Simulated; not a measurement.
# Si2NH5Cl at 8 levels of theory: results, times and hardware

Si2NH5Cl (SMILES N[Si]([SiH3])Cl) has 9 atoms, and is taken here as neutral and with spin multiplicity 4, which need not be its ground state. A run at the CCSD(T)/def2-SVP level (93 basis functions) took 2.1 min, on 1 thread of an Arm Neoverse V1. Every run below took under five minutes.

Neighbour distances include: Si–Cl 2.07 Å, Si–Si 2.36 Å, Si–N 1.72 Å, Si–H 1.49 Å. Single points, computed with an electronic-structure code. Settings: unrestricted. Each one ran with 1 thread of an Arm Neoverse V1.

| Method | Basis | Energy (hartree) | Correlation energy (hartree) | Wall time | Notes |
| --- | --- | --- | --- | --- | --- |
| PBE | def2-SVP (93 functions) | −1095.82417 | – | 28 s |  |
| SVWN5 | def2-SVP (93 functions) | −1092.10435 | – | 14 s |  |
| r²SCAN | def2-SVP (93 functions) | −1096.27287 | – | 50 s |  |
| HF | def2-SVP (93 functions) | −1094.16212 | – | 20 s |  |
| B3LYP | 6-31G* (82 functions) | −1096.74074 | – | 35 s |  |
| PBE0 | def2-SVP (93 functions) | −1095.91588 | – | 31 s |  |
| MP2 | def2-SVP (93 functions) | −1094.61468 | −0.45256 | 18 s | 16 frozen orbitals |
| CCSD(T) | def2-SVP (93 functions) | −1094.69163 | −0.52951 | 2.1 min | 16 frozen orbitals |

No ratio to PBE/def2-SVP is drawn for the higher levels, because of different settings or searches for a lower state. MP2/def2-SVP gives 85 % of the correlation energy of CCSD(T)/def2-SVP.

The CCSD(T)/def2-SVP run was launched with `dft run molecule.yaml --threads 1 --pin off --max-ram 2610MiB --events-out events.jsonl --progress --plain --runs-dir runs`.

Times are wall-clock times, each measured once on a host shared with other jobs, which makes it rough. The times of the program are those of a development build of December 2026. Unless noted, its times include a search for a lower state from other starts. Results belong to these settings; their convergence is not shown here.
